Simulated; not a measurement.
# The cost of calculations on CH2AlGaO

CH2AlGaO (SMILES [AlH][CH][O][Ga]) has 6 atoms, and is taken here as neutral and with spin multiplicity 3, which need not be its ground state. A run at the r²SCAN-D4/def2-SVP level (88 basis functions) needed 2.8 s, on 2 threads of an Arm Neoverse V1.

Neighbour distances include: Ga–O 1.77 Å, Al–C 1.96 Å, C–O 1.35 Å, Al–H 1.61 Å. Single points, computed with an electronic-structure code. Settings: unrestricted. Each run used 2 threads of an Arm Neoverse V1.
- r²SCAN-D4 (def2-SVP, 88 functions; no search from other starts): 2.8 s; energy −2281.24065 hartree
- HF (STO-3G, 39 functions): 6.6 s; energy −2252.31735 hartree

No cost ratio is given, since the runs differ in settings. ⟨S²⟩ of the unrestricted determinant reaches 3.38, against 2.00 for a pure spin state.

The r²SCAN-D4/def2-SVP run was launched with `dft run input.yaml --threads 2 --pin off --max-ram 4350MiB --events-out events.jsonl --progress --plain --runs-dir runs`.

Each time is the wall time of a single run on a host shared with other jobs, which makes it rough. The times of the program are those of a development build of December 2026. Unless noted, its times include a search for a lower state from other starts. The results hold for the settings shown, and need not be converged.
